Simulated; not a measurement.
# The cost of calculations on CdIn15P15

The system is a supercell of composition CdIn15P15. A run at the HSE06 level (31 atoms, 1×1×1 shifted k mesh) needed 26 s, on 8 threads of an Intel Xeon 6975P-C (Granite Rapids), building on an earlier run. Every run below took under a minute.

Cell: 31 atoms, edges of 10.233 Å, angles of 109.5°, 26.61 Å³ per atom. Single points with forces, run with an electronic-structure code. Settings: a 1×1×1 shifted k mesh; no spin polarisation. Each one ran with 8 threads of an Intel Xeon 6975P-C (Granite Rapids).

| Method | Basis | Gap (eV) | Largest force (eV/Å) | Wall time | Notes |
| --- | --- | --- | --- | --- | --- |
| PBE | PAW (an earlier set), 550 eV | 1.51 | 0.007 | 4.0 s |  |
| r²SCAN | PAW (an earlier set), 500 eV | 1.74 | 0.120 | 4.9 s |  |
| HSE06 | PAW (an earlier set), 420 eV | – | 0.211 | 26 s | started from an earlier run; also populations and analysis of states |

No ratio to PBE is drawn for r²SCAN or HSE06, since the runs differ in settings. At one k point in this cell, the results of HSE06 may be off.

The HSE06 run was launched with `dft run input.yaml --threads 8 --pin off --max-ram 18841MiB --backend cpu --events-out ev --progress --plain --runs-dir out`.

Times are wall-clock times, each measured once on a shared host, where other jobs can slow it. The times of the program are those of a development build of December 2026. Gaps lie between the cell's highest filled and lowest empty level on the k mesh. The 1×1×1 mesh is coarse, and a denser one would cost more. The results hold for the settings shown, and need not be converged.
